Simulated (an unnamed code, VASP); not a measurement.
# What r²SCAN cost for As2S

The system is a crystal of composition As2S. A relaxation of cell and atoms at the r²SCAN level (6 atoms, 6×6×6 k mesh) took 70 s in the unnamed code, on 1 thread of an Arm Neoverse V2.

Starting cell: 6 atoms, space group Fd-3m, edges of 7.721 Å, angles of 60°, 54.24 Å³ per atom. Relaxation of cell and atoms, computed with the unnamed code. Settings: plane waves to 500 eV with PAW; a 6×6×6 k mesh; no spin polarisation. r²SCAN took 70 s on 1 thread of an Arm Neoverse V2. Result: relaxed volume 54.34 Å³/atom, no gap.

Another cell: 6 atoms, space group Fd-3m, edges of 5.465 Å, angles of 60°, 19.24 Å³ per atom. Single point, computed with VASP 6.6.1. Settings: plane waves to 500 eV with PAW (As, S); an 8×8×8 k mesh; no spin polarisation; PBE with 1 MPI rank on an Intel Xeon. Result: no gap, pressure 0.1 GPa.

The r²SCAN run was launched with `dft run input.yaml --threads 1 --pin off --max-ram 2560MiB --backend cpu --events-out ev --progress --plain --runs-dir out`.

Each time is the wall time of a single run on a shared host, where other jobs can slow it. The unnamed code was a development build of December 2026, and later builds may differ in speed. Results belong to these settings; their convergence is not shown here.
